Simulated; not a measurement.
# How long does CCSD(T) take for C2H4AlO?

C2H4AlO has 8 atoms, and is taken here with a charge of −1 and with spin multiplicity 1. A run at the CCSD(T)/def2-TZVPPD level (230 basis functions) finished in 98 s, on 2 threads of an Arm Neoverse V2.

Neighbour distances include: Al–O 1.64 Å, Al–C 2.00 Å, C–C 1.34 Å, Al–H 1.64 Å. Single points, run with an electronic-structure code. Settings: def2-TZVPPD (230 functions). Each one ran with 2 threads of an Arm Neoverse V2.

| Method | Energy (hartree) | Correlation energy (hartree) | HOMO–LUMO gap (eV) | Wall time | Notes |
| --- | --- | --- | --- | --- | --- |
| PBE-D4 | −396.06043 | – | – | 2.5 s |  |
| r²SCAN-D4 | −396.26454 | – | – | 6.0 s |  |
| B3LYP-D4 | −396.41945 | – | – | 3.5 s |  |
| PBE0-D4 | −396.08151 | – | 4.61 | 3.2 s |  |
| ωB97M-V | −396.29949 | – | – | 13 s |  |
| CCSD(T) | −395.64244 | −0.72493 | – | 98 s | 8 frozen orbitals |

At the same numerical settings on the same kind of machine, r²SCAN-D4 took about 2.4 times as long as PBE-D4, ωB97M-V about 5.0 times and CCSD(T) about 39 times.

The CCSD(T) run was launched with `dft run in.yaml --threads 2 --pin off --events-out ev --progress --plain --max-ram 4352MiB`.

Times are wall-clock times, each measured once on a host shared with other jobs, which makes it rough. The times of the program are those of a development build of December 2026. Unless noted, its times include a search for a lower state from other starts. The results hold for the settings shown, and need not be converged.
